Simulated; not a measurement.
# AlNH3OBr: results and run times by method

AlNH3OBr (SMILES [NH2][Al]([OH])[Br]) has 7 atoms, and is taken here as neutral and with spin multiplicity 1. A run at the CCSD(T)/def2-TZVP level (165 basis functions) finished in 35 s, on 2 threads of an Intel Xeon Platinum 8375C (Ice Lake). Every run below took under a minute.

Neighbour distances include: Al–Br 2.26 Å, Al–O 1.70 Å, Al–N 1.76 Å, O–H 0.96 Å. Single points, computed with an electronic-structure code. Hardware for each run: 2 threads of an Intel Xeon Platinum 8375C (Ice Lake).

| Method | Basis | Energy (hartree) | Correlation energy (hartree) | HOMO–LUMO gap (eV) | Dipole (D) | Wall time | Notes |
| --- | --- | --- | --- | --- | --- | --- | --- |
| PBE0 | def2-TZVPD (204 functions) | −2948.05192 | – | 6.84 | 0.93 | 6.3 s | also forces |
| CCSD(T) | def2-TZVP (165 functions) | −2946.48103 | −0.83864 | – | – | 35 s | 16 frozen orbitals |

No ratio is drawn from the two times, since the runs differ in settings.

Another geometry was used too. Neighbour distances include: Al–Br 2.25 Å, Al–O 1.64 Å, Al–N 1.77 Å, O–H 0.95 Å. Single point, run with an electronic-structure code. Settings: def2-SVP (93 functions); no search from other starts. r²SCAN-D4 took 1.9 s on 2 threads of an Intel Xeon Platinum 8375C (Ice Lake). Result: energy −2947.93855 hartree, HOMO–LUMO gap 5.78 eV.

The CCSD(T)/def2-TZVP run was launched with `dft run input.yaml --threads 2 --pin off --max-ram 4350MiB --events-out events.jsonl --progress --plain --runs-dir runs`.

Each time is the wall time of a single run on a shared host, where other jobs can slow it. The program was a development build of December 2026, and later builds may differ in speed. Unless noted, its times include a search for a lower state from other starts. The results hold for the settings shown, and need not be converged.
